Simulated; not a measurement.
# BeAl35N35 at 3 levels of theory: results, times and hardware

The system is a supercell of composition BeAl35N35 with a charge of +2 per cell. A run at the HSE06 level (71 atoms, 1×1×1 shifted k mesh) finished in 89 s, on 8 threads of an Arm Neoverse V1, building on an earlier run. Every run below took under five minutes.

Cell: 71 atoms, edges of 9.389, 9.389 and 10.035 Å, angles of 90°, 90° and 120°, 10.79 Å³ per atom. Single points with forces, run with an electronic-structure code. Settings: a 1×1×1 shifted k mesh; no spin polarisation. Each run used 8 threads of an Arm Neoverse V1.

| Method | Basis | Gap (eV) | Largest force (eV/Å) | Wall time | Notes |
| --- | --- | --- | --- | --- | --- |
| PBE | PAW (an earlier set), 420 eV | 2.55 | 0.016 | 4.1 s | started from an earlier run |
| r²SCAN | PAW (an earlier set), 500 eV | 2.89 | 0.193 | 12 s |  |
| HSE06 | PAW (an earlier set), 420 eV | 3.64 | 0.221 | 89 s | started from an earlier run; also populations and analysis of states |

No ratio to PBE is drawn for r²SCAN or HSE06, since the runs differ in settings. From PBE to HSE06 the gap goes from 2.55 to 3.64 eV.

The HSE06 run was launched with `dft run input.yaml --threads 8 --pin off --max-ram 19783MiB --backend cpu --events-out ev --progress --plain --runs-dir out`.

Times are wall-clock times, each measured once on a shared host, where other jobs can slow it. The times of the program are those of a development build of December 2026. Gaps lie between the cell's highest filled and lowest empty level on the k mesh. The 1×1×1 mesh is coarse, and a denser one would cost more. The results hold for the settings shown, and need not be converged.
